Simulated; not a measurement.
# Timings for CH6FInSn: r²SCAN, CCSD(T) and more

CH6FInSn (SMILES [CH3][SnH2][InH][F]) has 10 atoms, and is taken here as neutral and with spin multiplicity 1. A run at the CCSD(T)/def2-SVP level (110 basis functions) took 15 s, on 2 threads of an Intel Xeon 6975P-C (Granite Rapids).

Neighbour distances include: In–Sn 2.80 Å, In–F 1.99 Å, Sn–C 2.18 Å, Sn–H 1.72 Å. Single points, run with an electronic-structure code. Settings: core potential. Hardware for each run: 2 threads of an Intel Xeon 6975P-C (Granite Rapids).

| Method | Basis | Energy (hartree) | Correlation energy (hartree) | Wall time | Notes |
| --- | --- | --- | --- | --- | --- |
| MP2 | def2-TZVPP (246 functions) | −544.49895 | −1.05434 | 7.8 s | 10 frozen orbitals |
| CCSD(T) | def2-SVP (110 functions) | −543.85379 | −0.60037 | 15 s | 10 frozen orbitals |

No cost ratio is given, since the runs differ in settings.

Another geometry was used too. Neighbour distances include: In–Sn 2.79 Å, In–F 1.97 Å, Sn–C 2.20 Å, Sn–H 1.71 Å. Single point, computed with an electronic-structure code. Settings: def2-SVP (110 functions); no search from other starts; core potential. r²SCAN-D4 took 1.4 s on 2 threads of an Intel Xeon 6975P-C (Granite Rapids). Result: energy −545.96644 hartree, HOMO–LUMO gap 4.12 eV.

The CCSD(T)/def2-SVP run was launched with `dft run input.yaml --threads 2 --pin off --max-ram 4350MiB --events-out events.jsonl --progress --plain --runs-dir runs`.

Times are wall-clock times, each measured once on a shared host, where other jobs can slow it. The times of the program are those of a development build of December 2026. Unless noted, its times include a search for a lower state from other starts. Results belong to these settings; their convergence is not shown here.
